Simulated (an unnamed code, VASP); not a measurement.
# The cost of calculations on Ga16BN14

The system is a supercell of composition Ga16BN14 with a charge of −1 per cell. A run at the HSE06 level (31 atoms, 1×1×1 shifted k mesh) took 17 s in the unnamed code, on 8 threads of an Intel Xeon 6975P-C (Granite Rapids), building on an earlier run.

Cell: 31 atoms, edges of 6.437, 6.437 and 10.487 Å, angles of 90°, 90° and 120°, 12.14 Å³ per atom. Single points with forces, computed with the unnamed code. Settings: a 1×1×1 shifted k mesh; no spin polarisation. Hardware for each run: 8 threads of an Intel Xeon 6975P-C (Granite Rapids).

| Method | Basis | Gap (eV) | Largest force (eV/Å) | Wall time | Notes |
| --- | --- | --- | --- | --- | --- |
| LDA | PAW (an earlier set), 420 eV | 1.45 | 0.381 | 1.7 s |  |
| PBE | PAW (an earlier set), 550 eV | 1.51 | 0.009 | 2.5 s |  |
| r²SCAN | PAW (an earlier set), 500 eV | 1.72 | 0.241 | 2.8 s |  |
| HSE06 | PAW (an earlier set), 420 eV | 2.50 | 0.367 | 17 s | started from an earlier run; also populations and analysis of states |

No ratio to PBE is drawn for r²SCAN or HSE06, since the runs differ in settings. The gap is 1.05 eV wider with HSE06 than with LDA. At one k point in this cell, the results of HSE06 may be off.

Cell: 31 atoms, edges of 6.437, 6.437 and 10.487 Å, angles of 90°, 90° and 120°, 12.14 Å³ per atom. Its atoms' positions may differ from those above. Single point with forces and stress, run with VASP 6.6.1. Settings: plane waves to 520 eV with PAW (B, Ga_d, N); a 1×1×1 shifted k mesh; no spin polarisation; symmetry off; PBE0 (PRECFOCK = Fast). Result: largest force 1.708 eV/Å.

The forces show that the atoms are well away from equilibrium.

The HSE06 run was launched with `dft run input.yaml --threads 8 --pin off --max-ram 19783MiB --backend cpu --events-out ev --progress --plain --runs-dir out`.

Each time is the wall time of a single run on a host shared with other jobs, which makes it rough. The unnamed code was a development build of December 2026, and later builds may differ in speed. Gaps lie between the cell's highest filled and lowest empty level on the k mesh. The 1×1×1 mesh is coarse, and a denser one would cost more. The results hold for the settings shown, and need not be converged.
